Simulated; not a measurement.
# BSi2H5: results and run times by method

BSi2H5 has 8 atoms, and is taken here as neutral and with spin multiplicity 1. A run at the CCSD(T)/def2-TZVPP level (185 basis functions) finished in 22 s, on 2 threads of an AMD EPYC 7R32.

Neighbour distances: Si–Si 2.22 Å, B–Si 1.98 Å, Si–H 1.49 to 1.67 Å, B–H 1.19 to 1.37 Å. Single points, run with an electronic-structure code. Settings: def2-TZVPP (185 functions). Hardware for each run: 2 threads of an AMD EPYC 7R32.

| Method | Energy (hartree) | Correlation energy (hartree) | HOMO–LUMO gap (eV) | Wall time | Notes |
| --- | --- | --- | --- | --- | --- |
| PBE-D4 | −606.41570 | – | – | 1.8 s |  |
| r²SCAN-D4 | −606.67894 | – | – | 3.2 s |  |
| B3LYP-D4 | −606.81063 | – | – | 2.6 s |  |
| PBE0-D4 | −606.47328 | – | 4.14 | 2.4 s |  |
| ωB97M-V | −606.67947 | – | – | 7.0 s |  |
| CCSD(T) | −605.77765 | −0.43391 | – | 22 s | 11 frozen orbitals |

With matching settings and hardware, r²SCAN-D4 took about 1.8 times as long as PBE-D4, ωB97M-V about 3.9 times and CCSD(T) about 12 times.

The CCSD(T) run was launched with `dft run in.yaml --threads 2 --pin off --events-out ev --progress --plain --max-ram 4352MiB`.

Times are wall-clock times, each measured once on a host shared with other jobs, which makes it rough. The program was a development build of December 2026, and later builds may differ in speed. Unless noted, its times include a search for a lower state from other starts. Results belong to these settings; their convergence is not shown here.
